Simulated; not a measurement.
# CH3AlBrFTe at 4 levels of theory: results, times and hardware

CH3AlBrFTe (SMILES C[Te][Al]([F])[Br]) has 8 atoms, and is taken here as neutral and with spin multiplicity 1. A run at the CCSD(T)/def2-SVP level (119 basis functions) took 29 s, on 2 threads of an Arm Neoverse V1.

Neighbour distances include: Al–Te 2.49 Å, C–Te 2.17 Å, Al–Br 2.25 Å, Al–F 1.66 Å. Single points, run with an electronic-structure code. Settings: core potential. Each one ran with 2 threads of an Arm Neoverse V1.
- PBE0 (def2-SVPD, 167 functions; also forces): 8.7 s; energy −3223.51234 hartree, HOMO–LUMO gap 5.34 eV, dipole 2.68 D
- MP2 (def2-TZVPP, 244 functions; 20 frozen orbitals): 11 s; energy −3221.88887 hartree, correlation energy −1.23653 hartree
- CCSD(T) (def2-SVP, 119 functions; 20 frozen orbitals): 29 s; energy −3220.84805 hartree, correlation energy −0.78255 hartree

No ratio to PBE0/def2-SVPD is drawn for MP2/def2-TZVPP or CCSD(T)/def2-SVP, since the runs differ in settings.

Another geometry was used too. Neighbour distances include: Al–Te 2.51 Å, C–Te 2.18 Å, Al–Br 2.26 Å, Al–F 1.65 Å. Single point, run with an electronic-structure code. Settings: def2-SVP (119 functions); no search from other starts; core potential. r²SCAN-D4 took 2.8 s on 2 threads of an Arm Neoverse V1. Result: energy −3224.04677 hartree.

The CCSD(T)/def2-SVP run was launched with `dft run input.yaml --threads 2 --pin off --max-ram 4350MiB --events-out events.jsonl --progress --plain --runs-dir runs`.

Times are wall-clock times, each measured once on a shared host, where other jobs can slow it. The program was a development build of December 2026, and later builds may differ in speed. Unless noted, its times include a search for a lower state from other starts. Results belong to these settings; their convergence is not shown here.
